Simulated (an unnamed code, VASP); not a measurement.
# LiHf2As3: PBEsol and r²SCAN

The system is a crystal of composition LiHf2As3. A relaxation of cell and atoms at the r²SCAN+rVV10 level (6 atoms, 6×6×6 k mesh) finished in 3.4 min in the unnamed code, on 2 threads of an AMD EPYC 7R13 (Zen 3).

Starting cell: 6 atoms, space group Cmmm, edges of 5.509, 5.509 and 4.523 Å, angles of 90°, 90° and 114.5°, 20.82 Å³ per atom. Relaxation of cell and atoms, computed with the unnamed code. Settings: plane waves to 500 eV with PAW; a 6×6×6 k mesh; no spin polarisation. r²SCAN+rVV10 took 3.4 min on 2 threads of an AMD EPYC 7R13 (Zen 3). Result: relaxed volume 21.57 Å³/atom, no gap.

The cell is the same as at the start above. Single point with forces and stress, run with VASP 6.6.1. Settings: plane waves to 750 eV with PAW (As, Hf_pv, Li_sv); a 4×4×6 k mesh; no spin polarisation; PBEsol. Result: no gap, pressure −0.1 GPa.

The r²SCAN+rVV10 run was launched with `dft run input.yaml --threads 2 --pin off --max-ram 29491MiB --backend cpu --events-out ev --progress --plain --runs-dir out`.

Each time is the wall time of a single run on a shared host, where other jobs can slow it. The unnamed code was a development build of December 2026, and later builds may differ in speed. The results hold for the settings shown, and need not be converged.
